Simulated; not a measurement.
# What PBE and r²SCAN cost for MgNbRh2

The system is a crystal of composition MgNbRh2. A relaxation of cell and atoms at the r²SCAN level (4 atoms, 12×12×12 k mesh) took 91 s, on 1 thread of an Arm Neoverse V1. Every run below took under five minutes.

Starting cell: 4 atoms, space group Fm-3m, edges of 4.438 Å, angles of 60°, 15.46 Å³ per atom. Relaxations of cell and atoms, run with an electronic-structure code. Settings: a 12×12×12 k mesh; no spin polarisation.
- PBE (plane waves to 420 eV with PAW): 67 s on 1 thread of an Arm Neoverse N1; relaxed volume 15.61 Å³/atom, no gap
- r²SCAN (plane waves to 500 eV with PAW): 91 s on 1 thread of an Arm Neoverse V1; relaxed volume 15.32 Å³/atom, no gap

No ratio is drawn from the two times, since the runs differ in hardware and settings.

The r²SCAN run was launched with `dft run input.yaml --threads 1 --pin off --max-ram 2560MiB --backend cpu --events-out ev --progress --plain --runs-dir out`.

Each time is the wall time of a single run on a host shared with other jobs, which makes it rough. The times of the program are those of a development build of December 2026. The results hold for the settings shown, and need not be converged.
